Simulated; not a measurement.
# ZrHOBrF2 at 11 levels of theory: results, times and hardware

ZrHOBrF2 (SMILES [OH][Zr]([F])([F])[Br]) has 6 atoms, and is taken here as neutral and with spin multiplicity 1. A run at the CCSD(T)/def2-TZVPP level (211 basis functions) finished in 1.9 min, on 4 threads of an Intel Xeon Platinum 8488C (Sapphire Rapids). Every run below took under five minutes.

Neighbour distances: Zr–Br 2.51 Å, Zr–F 1.90 Å, Zr–O 1.89 Å, O–H 0.95 Å. Single points, computed with an electronic-structure code. Settings: core potential. Each one ran with 4 threads of an Intel Xeon Platinum 8488C (Sapphire Rapids).

| Method | Basis | Energy (hartree) | Correlation energy (hartree) | HOMO–LUMO gap (eV) | Dipole (D) | Wall time | Notes |
| --- | --- | --- | --- | --- | --- | --- | --- |
| LDA | def2-TZVPP (211 functions) | −2891.71535 | – | 5.27 | – | 0.80 s |  |
| BLYP-D4 | def2-TZVPP (211 functions) | −2897.17092 | – | 5.28 | – | 1.4 s |  |
| B97M-V | def2-TZVPP (211 functions) | −2896.63299 | – | 5.95 | – | 4.6 s |  |
| r²SCAN-D4 | def2-TZVPP (211 functions) | −2897.07851 | – | 5.86 | 2.83 | 2.7 s | also forces |
| HSE06-D4 | def2-TZVPP (211 functions) | −2896.59324 | – | 6.71 | – | 2.4 s |  |
| PBE0-D4 | def2-TZVPP (211 functions) | −2896.60131 | – | 7.49 | – | 2.0 s |  |
| ωB97X-V | def2-TZVPP (211 functions) | −2896.81826 | – | 12.05 | – | 4.9 s |  |
| PBE-QIDH | def2-TZVPP (211 functions) | −2896.19919 | – | – | – | 3.9 s | 12 frozen orbitals |
| MP2 | def2-QZVPP (371 functions) | −2895.59923 | −1.79992 | – | – | 10 s | 12 frozen orbitals |
| RPA@PBE | def2-TZVPP (211 functions) | −2895.65469 | −2.01331 | – | – | 3.4 s | 12 frozen orbitals |
| CCSD(T) | def2-TZVPP (211 functions) | −2895.14013 | −1.40762 | – | – | 1.9 min | 12 frozen orbitals |

With matching settings and hardware, PBE-QIDH/def2-TZVPP took about 2.8 times as long as BLYP-D4/def2-TZVPP, RPA@PBE/def2-TZVPP about 2.4 times and CCSD(T)/def2-TZVPP about 80 times. No ratio to BLYP-D4/def2-TZVPP is drawn for r²SCAN-D4/def2-TZVPP or MP2/def2-QZVPP, since the runs differ in settings.

The CCSD(T)/def2-TZVPP run was launched with `dft run in.yaml --threads 4 --pin off --events-out ev --progress --plain --max-ram 10444MiB`.

Each time is the wall time of a single run on a shared host, where other jobs can slow it. The times of the program are those of a development build of December 2026. Unless noted, its times include a search for a lower state from other starts. Results belong to these settings; their convergence is not shown here.
